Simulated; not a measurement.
# C2H7GeLi at 2 levels of theory: results, times and hardware

C2H7GeLi (SMILES [Li][CH2][GeH2][CH3]) has 11 atoms, and is taken here as neutral and with spin multiplicity 1. A run at the CCSD(T)/def2-SVP level (104 basis functions) needed 11 s, on 2 threads of an Arm Neoverse V1. Every run below took under a minute.

Neighbour distances: Ge–C 1.93 to 1.97 Å, Li–C 1.97 Å, Ge–H 1.56 Å, C–H 1.10 to 1.11 Å. Single points, computed with an electronic-structure code. Hardware for each run: 2 threads of an Arm Neoverse V1.

| Method | Basis | Energy (hartree) | Correlation energy (hartree) | Wall time | Notes |
| --- | --- | --- | --- | --- | --- |
| MP2 | def2-TZVPP (227 functions) | −2163.30296 | −0.67340 | 5.7 s | 11 frozen orbitals |
| CCSD(T) | def2-SVP (104 functions) | −2162.86727 | −0.59570 | 11 s | 11 frozen orbitals |

No cost ratio is given, since the runs differ in settings.

The CCSD(T)/def2-SVP run was launched with `dft run input.yaml --threads 2 --pin off --max-ram 4350MiB --events-out events.jsonl --progress --plain --runs-dir runs`.

Each time is the wall time of a single run on a shared host, where other jobs can slow it. The times of the program are those of a development build of December 2026. Unless noted, its times include a search for a lower state from other starts. The results hold for the settings shown, and need not be converged.
